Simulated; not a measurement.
# The cost of calculations on B2N2H6Cl2

B2N2H6Cl2 (SMILES Cl[BH-]1[NH2+][BH-](Cl)[NH2+]1) has 12 atoms, and is taken here as neutral and with spin multiplicity 3, which need not be its ground state. A run at the PBE0/def2-SVPD level (182 basis functions) finished in 21 s, on 2 threads of an Intel Xeon Platinum 8488C (Sapphire Rapids).

Neighbour distances: B–Cl 1.83 Å, B–N 1.59 Å, N–H 1.02 Å, B–H 1.21 Å. Single point, run with an electronic-structure code. Settings: def2-SVPD (182 functions); unrestricted. PBE0 took 21 s on 2 threads of an Intel Xeon Platinum 8488C (Sapphire Rapids). Result: energy −1082.28583 hartree.

Another geometry was used too. Neighbour distances: B–Cl 1.82 Å, B–N 1.58 to 1.59 Å, N–H 1.01 to 1.02 Å, B–H 1.18 Å. Single point, run with an electronic-structure code. Settings: def2-SVP (122 functions); unrestricted; no search from other starts. r²SCAN-D4 took 3.6 s on 2 threads of an Intel Xeon Platinum 8488C (Sapphire Rapids). Result: energy −1082.58937 hartree.

The PBE0/def2-SVPD run was launched with `dft run input.yaml --threads 2 --pin off --max-ram 5220MiB --events-out events.jsonl --progress --plain --runs-dir runs`.

Each time is the wall time of a single run on a host shared with other jobs, which makes it rough. The program was a development build of December 2026, and later builds may differ in speed. Unless noted, its times include a search for a lower state from other starts. Results belong to these settings; their convergence is not shown here.
